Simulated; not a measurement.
The cost of calculations on RbFeCl4

The system is a periodic cell of composition RbFeCl4. A run at the r²SCAN+U level (24 atoms, 3×4×3 k mesh) took 83 s, on 6 threads of an Intel Xeon Platinum 8488C (Sapphire Rapids). Every run below took under ten minutes.

Starting cell: 24 atoms, space group Pnma, edges of 11.298, 7.102 and 9.301 Å, angles of 90°, 31.10 Å³ per atom. Relaxation of cell and atoms, computed with an electronic-structure code. Further output: populations. Settings: plane waves to 420 eV with PAW; a 2×4×4 k mesh; spin-polarised. PBE-D3(BJ) took 8.7 min on 4 threads of an Arm Neoverse V1. Result: relaxed volume 30.29 Å³/atom, gap 1.32 eV.

Another cell: 24 atoms, space group Pnma, edges of 11.224, 7.138 and 9.310 Å, angles of 90°, 31.08 Å³ per atom. Single point with forces and stress, computed with an electronic-structure code. Settings: plane waves to 500 eV with PAW (an earlier set); a 3×4×3 k mesh; no spin polarisation. r²SCAN+U (U = 3.1 eV on Fe) took 83 s on 6 threads of an Intel Xeon Platinum 8488C (Sapphire Rapids). Result: no gap, pressure 2.1 GPa, largest force 1.686 eV/Å.

The forces show that the atoms are well away from equilibrium.

The r²SCAN+U run was launched with:
    dft run input.yaml --threads 6 --pin off --max-ram 14336MiB --backend cpu --events-out ev --progress --plain --runs-dir out

Each time is the wall time of a single run on a host shared with other jobs, which makes it rough. The times of the program are those of a development build of December 2026. With spin, its times can include a search for a lower state. Gaps are read on the k mesh, which can miss the band edges. Some runs may not have reached the lowest state. Results belong to these settings; their convergence is not shown here.
